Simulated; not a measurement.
# The cost of calculations on C2H10OSi3

C2H10OSi3 (SMILES C[SiH2][SiH2][SiH2]C=O) has 16 atoms, and is taken here as neutral and with spin multiplicity 1. A run at the CCSD(T)/def2-SVP level (146 basis functions) took 31 s, on 2 threads of an Arm Neoverse V2.

Neighbour distances include: Si–Si 2.34 to 2.36 Å, Si–C 1.88 to 1.94 Å, C–O 1.21 Å, Si–H 1.50 Å. Single points, run with an electronic-structure code. Each one ran with 2 threads of an Arm Neoverse V2.

| Method | Basis | Energy (hartree) | Correlation energy (hartree) | Wall time | Notes |
| --- | --- | --- | --- | --- | --- |
| MP2 | def2-TZVPP (359 functions) | −1024.23300 | −0.93956 | 15 s | 18 frozen orbitals |
| CCSD(T) | def2-SVP (146 functions) | −1023.67440 | −0.86744 | 31 s | 18 frozen orbitals |

No ratio is drawn from the two times, since the runs differ in settings.

Another geometry was used too. Neighbour distances include: Si–Si 2.31 to 2.33 Å, Si–C 1.90 to 1.92 Å, C–O 1.21 Å, Si–H 1.47 to 1.48 Å. Single point, computed with an electronic-structure code. Settings: def2-SVP (146 functions); no search from other starts. r²SCAN-D4 took 3.3 s on 2 threads of an Arm Neoverse V2. Result: energy −1025.34823 hartree, HOMO–LUMO gap 3.38 eV.

The CCSD(T)/def2-SVP run was launched with `dft run input.yaml --threads 2 --pin off --max-ram 5220MiB --events-out events.jsonl --progress --plain --runs-dir runs`.

Each time is the wall time of a single run on a shared host, where other jobs can slow it. The program was a development build of December 2026, and later builds may differ in speed. Unless noted, its times include a search for a lower state from other starts. The results hold for the settings shown, and need not be converged.
